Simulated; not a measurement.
CFS at 10 levels of theory: results, times and hardware

CFS has 3 atoms, and is taken here as neutral and with spin multiplicity 4, which need not be its ground state. A run at the CCSDT(Q)/cc-pVDZ level (46 basis functions) needed 3.5 min, on 1 thread of an AMD EPYC. Every run below took under five minutes.

Neighbour distances: C–S 1.57 Å, C–F 1.30 Å. Single points, run with an electronic-structure code. Settings: cc-pVDZ (46 functions). Each run used 1 thread of an AMD EPYC.

Method    Energy (hartree)  Correlation energy (hartree)  Wall time  Notes
PBE       −535.60289        –                             8.5 s      unrestricted
r²SCAN    −535.83151        –                             22 s       unrestricted
HF        −534.66478        –                             5.5 s      unrestricted
B3LYP     −535.92796        –                             5.5 s      unrestricted
PBE0      −535.63906        –                             5.5 s      unrestricted
ωB97M-V   −535.85155        –                             18 s       unrestricted
B2PLYP    −535.66317        –                             8.0 s      7 frozen orbitals; unrestricted
RPA@PBE   −535.23687        −0.60789                      11 s       7 frozen orbitals; unrestricted
CCSD(T)   −535.07173        −0.41627                      19 s       7 frozen orbitals; restricted open-shell
CCSDT(Q)  −535.07339        −0.41793                      3.5 min    7 frozen orbitals; restricted open-shell

No ratio to PBE is drawn for the higher levels, because of different settings or searches for a lower state. CCSDT(Q) lies 1.66 millihartree below CCSD(T).

The CCSDT(Q) run was launched with:
    dft run in.yaml --threads 1 --pin off --events-out ev --progress --plain --max-ram 2393MiB

Times are wall-clock times, each measured once on a shared host, where other jobs can slow it. The program was a development build of December 2026, and later builds may differ in speed. Unless noted, its times include a search for a lower state from other starts. The results hold for the settings shown, and need not be converged.
